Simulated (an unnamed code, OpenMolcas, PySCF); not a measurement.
# What PBE and CCSD(T) cost for C2H2Cl2Si

C2H2Cl2Si has 7 atoms, and is taken here with a charge of +1 and with spin multiplicity 2. A run at the CCSD(T)/def2-SVP level (92 basis functions) needed 2.7 min in the unnamed code, on 1 thread of an Arm Neoverse V2.

Neighbour distances include: Si–Cl 2.04 Å, Si–C 1.81 Å, C–C 1.21 Å, Si–H 1.47 Å. Single points, computed with the unnamed code. Settings: def2-SVP (92 functions); unrestricted. Each run used 1 thread of an Arm Neoverse V2.

| Method | Energy (hartree) | Correlation energy (hartree) | Wall time | Notes |
| --- | --- | --- | --- | --- |
| BLYP | −1286.48634 | – | 39 s |  |
| PBE | −1285.89382 | – | 42 s |  |
| r²SCAN | −1286.38648 | – | 2.5 min |  |
| HF | −1284.07250 | – | 24 s |  |
| B3LYP | −1286.55842 | – | 57 s |  |
| PBE0 | −1285.98784 | – | 46 s |  |
| ωB97M-V | −1286.41063 | – | 4.5 min |  |
| B2PLYP | −1285.99800 | – | 58 s | 17 frozen orbitals |
| MP2 | −1284.62300 | −0.55051 | 36 s | 17 frozen orbitals |
| RPA@PBE | −1284.99192 | −1.00451 | 78 s | 17 frozen orbitals |
| CCSD(T) | −1284.69947 | −0.62698 | 2.7 min | 17 frozen orbitals |

No ratio to PBE is drawn for the higher levels, because of different settings or searches for a lower state. MP2 gives 88 % of the correlation energy of CCSD(T).

The geometry is the same as above. Single points, computed with PySCF 2.14.0. Settings: def2-SVP (92 functions); unrestricted.

| Method | Energy (hartree) | Hardware | Notes |
| --- | --- | --- | --- |
| BLYP | −1286.48634 | 1 thread, Arm Neoverse V2 |  |
| r²SCAN | −1286.38647 | 1 thread, Arm Neoverse V2 |  |
| PBE0 | −1285.98128 | 1 thread, Arm Neoverse V2 |  |
| B2PLYP | −1285.99083 | 1 thread, Arm Neoverse V1 | 17 frozen orbitals |

The geometry is the same as above. Single points, run with OpenMolcas 26.06. Settings: def2-SVP (92 functions). Hardware for each run: 1 thread of an Intel Xeon 6975P-C (Granite Rapids).

| Method | Energy (hartree) | Notes |
| --- | --- | --- |
| PBE | −1285.89379 | unrestricted |
| r²SCAN | −1286.38649 | unrestricted |
| HF | −1284.07250 | unrestricted |
| PBE0 | −1285.98784 | unrestricted |
| CCSD(T) | −1284.69951 | 17 frozen orbitals; restricted open-shell |

The CCSD(T) (unnamed code) run was launched with `dft run run.yaml --threads 1 --pin off --max-ram 3480MiB --events-out events.jsonl --progress --plain --runs-dir runs`.

Times are wall-clock times, each measured once on a shared host, where other jobs can slow it. The times of the unnamed code are those of a development build of December 2026. Unless noted, its times include a search for a lower state from other starts. The results hold for the settings shown, and need not be converged.
